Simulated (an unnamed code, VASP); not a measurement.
# What HSE06 cost for Si24NO46

The system is a supercell of composition Si24NO46. A run at the HSE06 level (71 atoms, 1×1×1 shifted k mesh) took 22 s in the unnamed code, on one NVIDIA GB200 GPU and 8 threads of an Arm Neoverse V2.

Cell: 71 atoms, edges of 9.902, 9.902 and 10.886 Å, angles of 90°, 90° and 120°, 13.02 Å³ per atom. Single points with forces, populations and analysis of states, computed with the unnamed code. Settings: a 1×1×1 shifted k mesh; spin-polarised; symmetry off. Hardware for each run: one NVIDIA GB200 GPU and 8 threads of an Arm Neoverse V2.
- r²SCAN (plane waves to 500 eV with PAW): 6.3 s; gap 1.84 eV, largest force 0.405 eV/Å, net moment 1.00 μB
- HSE06 (plane waves to 420 eV with PAW): 22 s; gap 3.05 eV, largest force 0.595 eV/Å, net moment 1.00 μB

No ratio is drawn from the two times, since the runs differ in settings.

The cell is the same as above. Single points with forces, stress and populations, computed with VASP 6.6.1. Settings: plane waves to 520 eV with PAW (N, O, Si); a 1×1×1 shifted k mesh; spin-polarised; symmetry off. Each run used one NVIDIA H100 GPU and 1 MPI rank on an AMD EPYC 7R13 (Zen 3).
- PBEsol: gap 0.83 eV, pressure 0.2 GPa, largest force 0.080 eV/Å, net moment 1.00 μB
- r²SCAN: gap 1.87 eV, pressure −2.7 GPa, largest force 0.364 eV/Å, net moment 1.00 μB

The gap is 1.04 eV wider with r²SCAN than with PBEsol.

The HSE06 run was launched with `dft run in.yaml --threads 8 --pin off --max-ram 118750MiB --runs-dir r --events-out ev --progress --plain --backend cuda --devices 0, --max-vram 170GiB`.

Each time is the wall time of a single run on a shared host, where other jobs can slow it. Other jobs may have used the GPU too. The unnamed code was a development build of December 2026, and later builds may differ in speed. With spin, its times can include a search for a lower state. Gaps lie between the cell's highest filled and lowest empty level on the k mesh. The 1×1×1 mesh is coarse, and a denser one would cost more. The results hold for the settings shown, and need not be converged.
